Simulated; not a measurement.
# AlB9: results and run times by method

AlB9 has 10 atoms, and is taken here as neutral and with spin multiplicity 1. A run at the CCSD(T)/def2-SVP level (144 basis functions) needed 18 s, on 4 threads of an Arm Neoverse V2, building on an earlier run. Every run below took under a minute.

Neighbour distances: Al–B 2.10 to 2.28 Å, B–B 1.54 to 1.88 Å. Single points, run with an electronic-structure code. Settings: no search from other starts; started from an earlier run. Each run used 4 threads of an Arm Neoverse V2.

| Method | Basis | Energy (hartree) | Correlation energy (hartree) | HOMO–LUMO gap (eV) | Dipole (D) | Wall time | Notes |
| --- | --- | --- | --- | --- | --- | --- | --- |
| PBE-D4 | def2-TZVP (316 functions) | −465.41106 | – | 0.81 | 2.21 | 5.5 s | also forces |
| r²SCAN-D4 | def2-TZVP (316 functions) | −465.70448 | – | 1.00 | – | 8.5 s |  |
| LC-ωPBE | def2-TZVP (316 functions) | −465.48076 | – | 6.39 | – | 6.5 s |  |
| PBE0-D4 | def2-TZVP (316 functions) | −465.44928 | – | 2.30 | – | 9.0 s |  |
| ωB97M-V | def2-TZVP (316 functions) | −465.74471 | – | 5.91 | – | 21 s |  |
| CCSD(T) | def2-SVP (144 functions) | −464.34395 | −0.91266 | – | – | 18 s | 14 frozen orbitals |

No ratio to PBE-D4/def2-TZVP is drawn for the higher levels, since the runs differ in settings.

The CCSD(T)/def2-SVP run was launched with `dft run in.yaml --threads 4 --pin off --events-out ev --progress --plain --max-ram 4787MiB`.

Each time is the wall time of a single run on a shared host, where other jobs can slow it. The program was a development build of December 2026, and later builds may differ in speed. The results hold for the settings shown, and need not be converged.
